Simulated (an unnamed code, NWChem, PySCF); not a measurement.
# Timings for C4H10O: PBE, CCSD(T) and more

C4H10O (SMILES CCC(C)O) has 15 atoms, and is taken here as neutral and with spin multiplicity 1. A run at the CCSD(T)/def2-TZVPP level (295 basis functions) finished in 4.0 s in the unnamed code, on one NVIDIA H100 GPU and 2 threads of an AMD EPYC 7R13 (Zen 3).

Neighbour distances: C–O 1.42 Å, C–C 1.52 Å, O–H 0.96 Å, C–H 1.09 to 1.10 Å. Single points, run with the unnamed code. Each one ran with one NVIDIA H100 GPU and 2 threads of an AMD EPYC 7R13 (Zen 3).

| Method | Basis | Energy (hartree) | Correlation energy (hartree) | HOMO–LUMO gap (eV) | Dipole (D) | Wall time | Notes |
| --- | --- | --- | --- | --- | --- | --- | --- |
| PBE-D4 | def2-TZVPP (295 functions) | −233.46385 | – | 6.29 | 1.49 | 2.0 s | also forces |
| r²SCAN-D4 | def2-TZVPP (295 functions) | −233.62732 | – | 7.35 | 1.54 | 2.5 s | also forces |
| B3LYP-D4 | def2-TZVPP (295 functions) | −233.79008 | – | 8.17 | 1.57 | 2.6 s | also forces |
| PBE0-D4 | def2-TZVPP (295 functions) | −233.49455 | – | 8.76 | – | 2.3 s |  |
| ωB97X-V | def2-TZVPP (295 functions) | −233.69611 | – | 13.10 | – | 2.6 s |  |
| B2PLYP | def2-TZVPP (295 functions) | −233.55928 | – | – | – | 3.0 s | 5 frozen orbitals |
| MP2 | def2-QZVPP (585 functions) | −233.27476 | −1.01369 | – | – | 3.5 s | 5 frozen orbitals |
| CCSD(T) | def2-TZVPP (295 functions) | −233.28644 | −1.03649 | – | – | 4.0 s | 5 frozen orbitals |

No ratio to PBE-D4/def2-TZVPP is drawn for the higher levels, because of different settings or a GPU on a shared host.

Another geometry was used too. Neighbour distances: C–O 1.42 Å, C–C 1.51 to 1.52 Å, O–H 0.96 Å, C–H 1.09 to 1.10 Å. Single points, computed with the unnamed code. Settings: def2-TZVPP (295 functions). Hardware for each run: 4 threads of an Intel Xeon 6975P-C (Granite Rapids).

| Method | Energy (hartree) | Correlation energy (hartree) | HOMO–LUMO gap (eV) | Wall time | Notes |
| --- | --- | --- | --- | --- | --- |
| revPBE-D4 | −233.71970 | – | 6.24 | 1.4 s |  |
| RPA@PBE | −233.76897 | −1.56798 | – | 4.1 s | 5 frozen orbitals |

At the same numerical settings on the same kind of machine, RPA@PBE took about 2.9 times as long as revPBE-D4.

Another geometry was used too. Neighbour distances: C–O 1.41 Å, C–C 1.52 Å, O–H 0.96 Å, C–H 1.10 to 1.11 Å. NMR calculations, run with PySCF 2.14.0 (with in-house routines). Settings: pcSseg-1 (135 functions); density fitting. Each run used 1 thread of an Intel Xeon Platinum 8488C (Sapphire Rapids).

| Method | Mean C shielding (ppm) | Mean H shielding (ppm) | HOMO–LUMO gap (eV) |
| --- | --- | --- | --- |
| PBE | 142.2 | 29.92 | 6.41 |
| PBE0 | 148.3 | 30.02 | 8.98 |

Neighbour distances: C–O 1.42 Å, C–C 1.51 to 1.52 Å, O–H 0.96 Å, C–H 1.09 to 1.10 Å. Single points with forces, computed with NWChem 7.3.0. Settings: cc-pVDZ (120 functions). Hardware for each run: 1 thread of an AMD EPYC 7R43 (Zen 3).

| Method | Energy (hartree) | HOMO–LUMO gap (eV) | Dipole (D) |
| --- | --- | --- | --- |
| PBE | −233.36161 | 6.43 | 1.39 |
| PBE0 | −233.40255 | 9.07 | 1.50 |

The CCSD(T)/def2-TZVPP run was launched with `dft run in.yaml --threads 2 --pin off --events-out ev --progress --plain --max-ram 31744MiB --backend cuda --devices 0, --max-vram 18GiB`.

Times are wall-clock times, each measured once on a host shared with other jobs, which makes it rough. Other jobs may have used the GPU too. The unnamed code was a development build of December 2026, and later builds may differ in speed. Unless noted, its times include a search for a lower state from other starts. Results belong to these settings; their convergence is not shown here.
